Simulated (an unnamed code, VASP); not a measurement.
What r²SCAN cost for CsCu2Cl3

The system is a crystal of composition CsCu2Cl3. A relaxation of cell and atoms at the r²SCAN+rVV10 level (6 atoms, 6×6×8 k mesh) took 1.7 min in the unnamed code, on 2 threads of an Arm Neoverse V1.

Starting cell: 6 atoms, space group P6/mmm, edges of 6.563, 6.563 and 3.394 Å, angles of 90°, 90° and 120°, 21.10 Å³ per atom. Relaxation of cell and atoms, computed with the unnamed code. Further output: fields on a grid. Settings: plane waves to 500 eV with PAW; a 6×6×8 k mesh; no spin polarisation. r²SCAN+rVV10 took 1.7 min on 2 threads of an Arm Neoverse V1. Result: relaxed volume 21.66 Å³/atom, gap 0.70 eV.

The cell is the same as at the start above. Single point with forces and stress, computed with VASP 6.6.1. Settings: plane waves to 600 eV with PAW (Cl, Cs_sv, Cu); a 6×6×6 k mesh; no spin polarisation; PBEsol. Result: gap 0.18 eV, pressure 0.2 GPa.

The r²SCAN+rVV10 run was launched with:
    dft run input.yaml --threads 2 --pin off --max-ram 2211MiB --backend cpu --events-out ev --progress --plain --runs-dir out

Each time is the wall time of a single run on a host shared with other jobs, which makes it rough. The times of the unnamed code are those of a development build of December 2026. Gaps are read on the k mesh, which can miss the band edges. The results hold for the settings shown, and need not be converged.
